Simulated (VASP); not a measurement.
# What PBE and r²SCAN cost for BaRhGe3

The system is a crystal of composition BaRhGe3. A run at the r²SCAN level (5 atoms, 8×8×8 k mesh) took 13 min in VASP, with 1 MPI rank on an AMD EPYC (Zen 5).

Starting cell: 5 atoms, space group I4mm, edges of 6.073 Å, angles of 136°, 136° and 64°, 21.33 Å³ per atom. Relaxation of the atoms, run with VASP 6.6.1. Settings: plane waves to 450 eV with PAW (Ba_sv, Ge_d, Rh_pv); a 1×1×1 k mesh; no spin polarisation. PBE took 3.1 min with 1 MPI rank on an AMD EPYC 7R13 (Zen 3). Result: no gap.

A busy host probably lengthened the run of PBE.

Another cell: 5 atoms, space group I4mm, edges of 4.548, 4.548 and 6.029 Å, angles of 67.8°, 67.8° and 90°, 21.10 Å³ per atom. Single point with forces and stress, computed with VASP 6.6.1. Settings: plane waves to 550 eV with PAW (Ba_sv, Ge_d, Rh_pv); an 8×8×8 k mesh; no spin polarisation. r²SCAN took 13 min with 1 MPI rank on an AMD EPYC (Zen 5). Result: no gap, pressure 0.9 GPa, largest force 0.306 eV/Å.

The time of r²SCAN includes a first step with PBE, which took 3.1 min.

Each step of the r²SCAN run was launched with `mpirun -np 1 vasp_std > vasp.out`.

Times are wall-clock times, each measured once on a host shared with other jobs, which makes it rough. The 1×1×1 mesh is coarse, and a denser one would cost more. Results belong to these settings; their convergence is not shown here.
